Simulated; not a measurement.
# MnCo2Al at 2 levels of theory: results, times and hardware

The system is a crystal of composition MnCo2Al. A relaxation of cell and atoms at the r²SCAN level (4 atoms, 14×14×14 k mesh) finished in 3.2 min, on 1 thread of an Intel Xeon Platinum 8259CL (Cascade Lake). Every run below took under five minutes.

Starting cell: 4 atoms, space group Fm-3m, edges of 4.027 Å, angles of 60°, 11.54 Å³ per atom. Relaxations of cell and atoms, run with an electronic-structure code. Further output: populations. Settings: a 14×14×14 k mesh; spin-polarised.

| Method | Basis | Relaxed volume (Å³/atom) | Gap (eV) | Net moment (μB) | Wall time | Hardware |
| --- | --- | --- | --- | --- | --- | --- |
| PBE | PAW, 420 eV | 11.55 | none | 4.02 | 37 s | 1 thread, Intel Xeon 6975P-C (Granite Rapids) |
| r²SCAN | PAW, 500 eV | 11.34 | none | 4.14 | 3.2 min | 1 thread, Intel Xeon Platinum 8259CL (Cascade Lake) |

No cost ratio is given, since the runs differ in hardware and settings.

The r²SCAN run was launched with `dft run input.yaml --threads 1 --pin off --max-ram 2560MiB --backend cpu --events-out ev --progress --plain --runs-dir out`.

Times are wall-clock times, each measured once on a host shared with other jobs, which makes it rough. The program was a development build of December 2026, and later builds may differ in speed. With spin, its times can include a search for a lower state. Some runs may not have reached the lowest state. The results hold for the settings shown, and need not be converged.
